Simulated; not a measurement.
CH4BrInO2 at 8 levels of theory: results, times and hardware

CH4BrInO2 (SMILES C[O][In]([OH])[Br]) has 9 atoms, and is taken here as neutral and with spin multiplicity 1. A run at the CCSD(T)/def2-TZVPP level (247 basis functions) took 4.5 s, on one NVIDIA H100 GPU and 2 threads of an AMD EPYC 7R13 (Zen 3). Every run below took under a minute.

Neighbour distances include: In–Br 2.44 Å, In–O 1.96 to 1.97 Å, C–O 1.41 Å, O–H 0.96 Å. Single points, run with an electronic-structure code. Settings: core potential.

Method     Basis                       Energy (hartree)  Correlation energy (hartree)  HOMO–LUMO gap (eV)  Dipole (D)  Wall time  Hardware                                            Notes
PBE-D4     def2-TZVPP (247 functions)  −2954.81821       –                             3.30                1.59        5.5 s      2 threads, AMD EPYC 7R13 (Zen 3)                    also forces
r²SCAN-D4  def2-TZVPP (247 functions)  −2955.37063       –                             3.82                1.62        10 s       2 threads, AMD EPYC 7R13 (Zen 3)                    also forces
B3LYP-D4   def2-TZVPP (247 functions)  −2955.51704       –                             5.15                1.56        11 s       2 threads, AMD EPYC 7R13 (Zen 3)                    also forces
PBE0-D4    def2-TZVPP (247 functions)  −2954.90616       –                             5.71                –           8.0 s      2 threads, AMD EPYC 7R13 (Zen 3)
ωB97M-V    def2-TZVPP (247 functions)  −2955.14705       –                             10.00               1.50        19 s       2 threads, AMD EPYC 7R13 (Zen 3)                    also forces
B2PLYP     def2-TZVPP (247 functions)  −2954.68144       –                             –                   –           11 s       2 threads, AMD EPYC 7R13 (Zen 3)                    16 frozen orbitals
MP2        def2-QZVPP (462 functions)  −2953.53800       −1.76919                      –                   –           4.2 s      1 × NVIDIA H100 + 2 threads, AMD EPYC 7R13 (Zen 3)  16 frozen orbitals
CCSD(T)    def2-TZVPP (247 functions)  −2952.97205       −1.26382                      –                   –           4.5 s      1 × NVIDIA H100 + 2 threads, AMD EPYC 7R13 (Zen 3)  16 frozen orbitals

No ratio to PBE-D4/def2-TZVPP is drawn for the higher levels, because of different hardware or settings or possibly different loads on the hosts.

Neighbour distances at the start include: In–Br 2.47 Å, In–O 1.94 to 2.00 Å, C–O 1.40 Å, O–H 0.96 Å. Geometry optimisation, run with an electronic-structure code. Settings: def2-TZVP (215 functions); core potential. PBE0-D4 took 11 s on one NVIDIA H100 GPU and 2 threads of an AMD EPYC 7R13 (Zen 3). Result: energy −2954.90345 hartree, dipole 1.59 D.

The CCSD(T)/def2-TZVPP run was launched with:
    dft run in.yaml --threads 2 --pin off --events-out ev --progress --plain --max-ram 22528MiB --backend cuda --devices 0, --max-vram 18GiB

Each time is the wall time of a single run on a host shared with other jobs, which makes it rough. Other jobs may have used the GPU too. The times of the program are those of a development build of December 2026. Unless noted, its times include a search for a lower state from other starts. Results belong to these settings; their convergence is not shown here.
